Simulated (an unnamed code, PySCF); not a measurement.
# The cost of calculations on C5H8N2O

C5H8N2O (SMILES CCCc1ncno1) has 16 atoms, and is taken here as neutral and with spin multiplicity 1. A TDDFT calculation at the PBE0/def2-SVPD level (227 basis functions) finished in PySCF.

Neighbour distances include: N–O 1.36 Å, C–O 1.34 Å, C–N 1.30 to 1.36 Å, C–C 1.48 to 1.54 Å. Single points, run with the unnamed code. Hardware for each run: 4 threads of an Arm Neoverse V2.

| Method | Basis | Energy (hartree) | Wall time | Notes |
| --- | --- | --- | --- | --- |
| r²SCAN-D4 | def2-SVP (152 functions) | −379.54375 | 1.7 s | no search from other starts |
| HF | STO-3G (48 functions) | −373.00049 | 0.18 s |  |

No ratio is drawn from the two times, since the runs differ in settings.

Another geometry was used too. Neighbour distances include: N–O 1.36 Å, C–O 1.34 Å, C–N 1.30 to 1.36 Å, C–C 1.48 to 1.53 Å. TDDFT calculation with polarisability and fields on a grid, run with PySCF 2.14.0 (with in-house routines). Settings: def2-SVPD (227 functions); density fitting; PBE0 (6 singlets and 2 triplets). Result: lowest singlet excitation 6.00 eV, HOMO–LUMO gap 7.55 eV.

The r²SCAN-D4/def2-SVP run was launched with `dft run input.yaml --threads 4 --pin off --max-ram 7830MiB --events-out events.jsonl --progress --plain --runs-dir runs`.

Each time is the wall time of a single run on a shared host, where other jobs can slow it. The times of the unnamed code are those of a development build of December 2026. Unless noted, its times include a search for a lower state from other starts. The results hold for the settings shown, and need not be converged.
